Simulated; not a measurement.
# The cost of calculations on CH5BOSi

CH5BOSi has 9 atoms, and is taken here as neutral and with spin multiplicity 1. A run at the CCSD(T)/def2-TZVPP level (205 basis functions) finished in 82 s, on 2 threads of an Arm Neoverse V1.

Neighbour distances include: Si–C 1.90 Å, B–Si 1.89 Å, B–O 1.31 Å, Si–H 1.50 Å. Single points, run with an electronic-structure code. Settings: def2-TZVPP (205 functions). Each run used 2 threads of an Arm Neoverse V1.
- PBE-D4: 2.6 s; energy −430.39510 hartree
- r²SCAN-D4: 4.8 s; energy −430.61012 hartree
- B3LYP-D4: 3.1 s; energy −430.75573 hartree
- PBE0-D4: 3.5 s; energy −430.42983 hartree, HOMO–LUMO gap 4.03 eV
- ωB97M-V: 12 s; energy −430.63009 hartree
- CCSD(T) (8 frozen orbitals): 82 s; energy −429.98025 hartree, correlation energy −0.69506 hartree

With matching settings and hardware, r²SCAN-D4 took about 1.9 times as long as PBE-D4, ωB97M-V about 4.7 times and CCSD(T) about 32 times.

The CCSD(T) run was launched with `dft run in.yaml --threads 2 --pin off --events-out ev --progress --plain --max-ram 4352MiB`.

Each time is the wall time of a single run on a shared host, where other jobs can slow it. The program was a development build of December 2026, and later builds may differ in speed. Unless noted, its times include a search for a lower state from other starts. The results hold for the settings shown, and need not be converged.
